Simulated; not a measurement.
# The cost of calculations on LaSi53

The system is a supercell of composition LaSi53 with a charge of −1 per cell. A run at the HSE06 level (54 atoms, 1×1×1 shifted k mesh) needed 18 s, on one NVIDIA H100 GPU and 2 threads of an AMD EPYC 7R13 (Zen 3), building on an earlier run.

Cell: 54 atoms, edges of 11.603 Å, angles of 60°, 20.46 Å³ per atom. Single points with forces, computed with an electronic-structure code. Settings: no spin polarisation. Hardware for each run: one NVIDIA H100 GPU and 2 threads of an AMD EPYC 7R13 (Zen 3).

| Method | Basis | k mesh | Gap (eV) | Largest force (eV/Å) | Wall time | Notes |
| --- | --- | --- | --- | --- | --- | --- |
| PBE | PAW (an earlier set), 420 eV | 2×2×2 shifted | 0.37 | 0.028 | 5.6 s | started from an earlier run; also populations and analysis of states |
| r²SCAN | PAW (an earlier set), 500 eV | 2×2×2 shifted | 0.48 | 0.172 | 2.9 s |  |
| HSE06 | PAW (an earlier set), 420 eV | 1×1×1 shifted | – | 0.685 | 18 s | started from an earlier run; also populations and analysis of states |

No ratio to PBE is drawn for r²SCAN or HSE06, since the runs differ in settings. At one k point in this cell, the results of HSE06 may be off.

Each time is the wall time of a single run on a shared host, where other jobs can slow it. Other jobs may have used the GPU too. The program was a development build of December 2026, and later builds may differ in speed. Gaps lie between the cell's highest filled and lowest empty level on the k mesh. Results belong to these settings; their convergence is not shown here.
